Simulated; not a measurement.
# Timings for C6H4BrN: HF and r²SCAN

C6H4BrN (SMILES C#Cn1cccc1Br) has 12 atoms, and is taken here as neutral and with spin multiplicity 1. A run at the r²SCAN-D4/def2-SVP level (150 basis functions) took 3.6 s, on 2 threads of an Arm Neoverse V2. Every run below took under ten seconds.

Neighbour distances: C–Br 1.88 Å, C–N 1.34 to 1.37 Å, C–C 1.20 to 1.41 Å, C–H 1.05 to 1.07 Å. Single points, computed with an electronic-structure code. Hardware for each run: 2 threads of an Arm Neoverse V2.
- r²SCAN-D4 (def2-SVP, 150 functions; no search from other starts): 3.6 s; energy −2859.15520 hartree, HOMO–LUMO gap 4.55 eV
- HF (STO-3G, 57 functions): 0.47 s; energy −2825.03397 hartree

No cost ratio is given, since the runs differ in settings.

The r²SCAN-D4/def2-SVP run was launched with `dft run input.yaml --threads 2 --pin off --max-ram 5220MiB --events-out events.jsonl --progress --plain --runs-dir runs`.

Each time is the wall time of a single run on a shared host, where other jobs can slow it. The times of the program are those of a development build of December 2026. Unless noted, its times include a search for a lower state from other starts. The results hold for the settings shown, and need not be converged.
